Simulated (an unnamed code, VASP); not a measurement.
# What HSE06 cost for Ge16H18

The system is a wire of composition Ge16H18. A run at the HSE06 level (34 atoms, 1×1×4 k mesh) took 31 s in the unnamed code, on one NVIDIA GB200 GPU and 8 threads of an Arm Neoverse V2.

Cell: 34 atoms, edges of 20.600, 20.600 and 5.676 Å, angles of 90°. Single point with forces, populations and analysis of states, run with the unnamed code. Settings: plane waves to 420 eV with PAW; a 1×1×4 k mesh; no spin polarisation. HSE06 took 31 s on one NVIDIA GB200 GPU and 8 threads of an Arm Neoverse V2. Result: gap 3.88 eV, largest force 0.288 eV/Å.

Another structure of this composition: 34 atoms, edges of 19.400, 19.400 and 5.676 Å, angles of 90°. Single point with forces, stress and fields on a grid, run with VASP 6.6.1. Settings: plane waves to 520 eV with PAW (Ge_d, H); a 1×1×6 k mesh; no spin polarisation. PBEsol result: gap 3.03 eV, largest force 0.056 eV/Å.

The HSE06 run was launched with `dft run in.yaml --threads 8 --pin off --max-ram 118750MiB --runs-dir r --events-out ev --progress --plain --backend cuda --devices 0, --max-vram 170GiB`.

Each time is the wall time of a single run on a shared host, where other jobs can slow it. Other jobs may have used the GPU too. The unnamed code was a development build of December 2026, and later builds may differ in speed. Gaps lie between the cell's highest filled and lowest empty level on the k mesh. The results hold for the settings shown, and need not be converged.
